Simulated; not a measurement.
# What r²SCAN and CCSD(T) cost for C4H4OSe

C4H4OSe (SMILES O=C1C=C[Se]C1) has 10 atoms, and is taken here as neutral and with spin multiplicity 1. A run at the CCSD(T)/def2-SVP level (122 basis functions) finished in 8.7 s, on 2 threads of an AMD EPYC 9R45 (Zen 5). Every run below took under ten seconds.

Neighbour distances: C–Se 1.89 to 1.97 Å, C–O 1.21 Å, C–C 1.35 to 1.54 Å, C–H 1.09 to 1.10 Å. Single points, computed with an electronic-structure code. Hardware for each run: 2 threads of an AMD EPYC 9R45 (Zen 5).
- PBE0 (def2-SVPD, 176 functions; also forces): 3.3 s; energy −2630.59762 hartree, HOMO–LUMO gap 4.83 eV, dipole 2.78 D
- MP2 (def2-TZVPP, 259 functions; 14 frozen orbitals): 3.9 s; energy −2629.70326 hartree, correlation energy −1.13144 hartree
- CCSD(T) (def2-SVP, 122 functions; 14 frozen orbitals): 8.7 s; energy −2629.00867 hartree, correlation energy −1.00054 hartree

No ratio to PBE0/def2-SVPD is drawn for MP2/def2-TZVPP or CCSD(T)/def2-SVP, since the runs differ in settings.

Another geometry was used too. Neighbour distances: C–Se 1.86 to 1.95 Å, C–O 1.21 Å, C–C 1.34 to 1.53 Å, C–H 1.08 to 1.09 Å. Single point, run with an electronic-structure code. Settings: def2-SVP (122 functions); no search from other starts. r²SCAN-D4 took 1.7 s on 2 threads of an AMD EPYC 9R45 (Zen 5). Result: energy −2630.99542 hartree.

The CCSD(T)/def2-SVP run was launched with `dft run input.yaml --threads 2 --pin off --max-ram 4350MiB --events-out events.jsonl --progress --plain --runs-dir runs`.

Each time is the wall time of a single run on a host shared with other jobs, which makes it rough. The program was a development build of December 2026, and later builds may differ in speed. Unless noted, its times include a search for a lower state from other starts. The results hold for the settings shown, and need not be converged.
